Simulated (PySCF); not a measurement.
# C9H10O2: results and run times by method

C9H10O2 (SMILES COc1ccc(C(C)=O)cc1) has 21 atoms, and is taken here as neutral and with spin multiplicity 1. An NMR calculation at the PBE0/pcSseg-1 level (237 basis functions) needed 59 s in PySCF, on 1 thread of an Arm Neoverse V1. Every run below took under five minutes.

Neighbour distances: C–O 1.21 to 1.40 Å, C–C 1.38 to 1.51 Å, C–H 1.09 to 1.10 Å. NMR calculations, computed with PySCF 2.14.0 (with in-house routines). Settings: density fitting.
- KT2 (pcSseg-2, 536 functions): 1.7 min on 2 threads of an Intel Xeon 6975P-C (Granite Rapids); mean C shielding 66.6 ppm, mean H shielding 26.33 ppm, HOMO–LUMO gap 3.50 eV
- PBE0 (pcSseg-1, 237 functions; continuum solvent, dimethylsulfoxide): 59 s on 1 thread of an Arm Neoverse V1; mean C shielding 62.8 ppm, mean H shielding 26.18 ppm, HOMO–LUMO gap 5.32 eV

No ratio is drawn from the two times, since the runs differ in hardware and settings.

Each time is the wall time of a single run on a host shared with other jobs, which makes it rough. Results belong to these settings; their convergence is not shown here.
